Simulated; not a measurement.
# PtZn at 2 levels of theory: results, times and hardware

The system is a crystal of composition PtZn. A relaxation of cell and atoms at the r²SCAN level (4 atoms, 6×6×4 k mesh) needed 44 s, on 1 thread of a virtual AMD Turin (Zen 5).

Starting cell: 4 atoms, space group P6_3/mmc, edges of 3.550, 3.550 and 5.071 Å, angles of 90°, 90° and 120°, 13.84 Å³ per atom. Relaxations of cell and atoms, run with an electronic-structure code. Settings: a 6×6×4 k mesh; no spin polarisation.

| Method | Basis | Relaxed volume (Å³/atom) | Gap (eV) | Wall time | Hardware |
| --- | --- | --- | --- | --- | --- |
| PBE | PAW, 420 eV | 16.43 | none | 18 s | 1 thread, Intel Xeon Platinum 8259CL (Cascade Lake) |
| r²SCAN | PAW, 500 eV | 15.88 | none | 44 s | 1 thread, virtual AMD Turin (Zen 5) |

No cost ratio is given, since the runs differ in hardware and settings.

The r²SCAN run was launched with `dft run input.yaml --threads 1 --pin off --max-ram 3072MiB --backend cpu --events-out ev --progress --plain --runs-dir out`.

Times are wall-clock times, each measured once on a shared host, where other jobs can slow it. The program was a development build of December 2026, and later builds may differ in speed. Results belong to these settings; their convergence is not shown here.
